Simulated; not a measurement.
# What r²SCAN and CCSD(T) cost for C4H6BNO2

C4H6BNO2 (SMILES Bc1ncc(OC)o1) has 14 atoms, and is taken here as neutral and with spin multiplicity 1. A run at the CCSD(T)/def2-SVP level (142 basis functions) finished in 70 s, on 2 threads of an Arm Neoverse V2. Every run below took under five minutes.

Neighbour distances include: C–O 1.32 to 1.43 Å, C–N 1.32 to 1.35 Å, C–C 1.39 Å, B–C 1.52 Å. Single points, run with an electronic-structure code. Each one ran with 2 threads of an Arm Neoverse V2.

| Method | Basis | Energy (hartree) | Correlation energy (hartree) | Wall time | Notes |
| --- | --- | --- | --- | --- | --- |
| MP2 | def2-TZVPP (332 functions) | −385.32109 | −1.39898 | 18 s | 8 frozen orbitals |
| CCSD(T) | def2-SVP (142 functions) | −384.69764 | −1.21886 | 70 s | 8 frozen orbitals |

No ratio is drawn from the two times, since the runs differ in settings.

Another geometry was used too. Neighbour distances include: C–O 1.33 to 1.41 Å, C–N 1.31 to 1.34 Å, C–C 1.38 Å, B–C 1.52 Å. Single point, run with an electronic-structure code. Settings: def2-SVP (142 functions); no search from other starts. r²SCAN-D4 took 2.8 s on 2 threads of an Arm Neoverse V2. Result: energy −385.53891 hartree, HOMO–LUMO gap 3.43 eV.

The CCSD(T)/def2-SVP run was launched with `dft run input.yaml --threads 2 --pin off --max-ram 5220MiB --events-out events.jsonl --progress --plain --runs-dir runs`.

Times are wall-clock times, each measured once on a shared host, where other jobs can slow it. The program was a development build of December 2026, and later builds may differ in speed. Unless noted, its times include a search for a lower state from other starts. Results belong to these settings; their convergence is not shown here.
